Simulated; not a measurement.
What HF and r²SCAN cost for Si3NH6

Si3NH6 (SMILES [SiH2]=N[SiH2][SiH2+]) has 10 atoms, and is taken here with a charge of +1 and with spin multiplicity 1. A run at the r²SCAN-D4/def2-SVP level (98 basis functions) needed 1.4 s, on 1 thread of an Intel Xeon 6975P-C (Granite Rapids). Every run below took under ten seconds.

Neighbour distances: Si–Si 2.39 Å, Si–N 1.63 to 1.69 Å, Si–H 1.45 to 1.47 Å. Single points, run with an electronic-structure code. Each run used 1 thread of an Intel Xeon 6975P-C (Granite Rapids).

Method     Basis                    Energy (hartree)  HOMO–LUMO gap (eV)  Wall time  Notes
r²SCAN-D4  def2-SVP (98 functions)  −926.07687        1.82                1.4 s      no search from other starts
HF         STO-3G (38 functions)    −913.78621        –                   0.16 s

No ratio is drawn from the two times, since the runs differ in settings.

The r²SCAN-D4/def2-SVP run was launched with:
    dft run input.yaml --threads 1 --pin off --max-ram 2610MiB --events-out events.jsonl --progress --plain --runs-dir runs

Times are wall-clock times, each measured once on a host shared with other jobs, which makes it rough. The times of the program are those of a development build of December 2026. Unless noted, its times include a search for a lower state from other starts. Results belong to these settings; their convergence is not shown here.
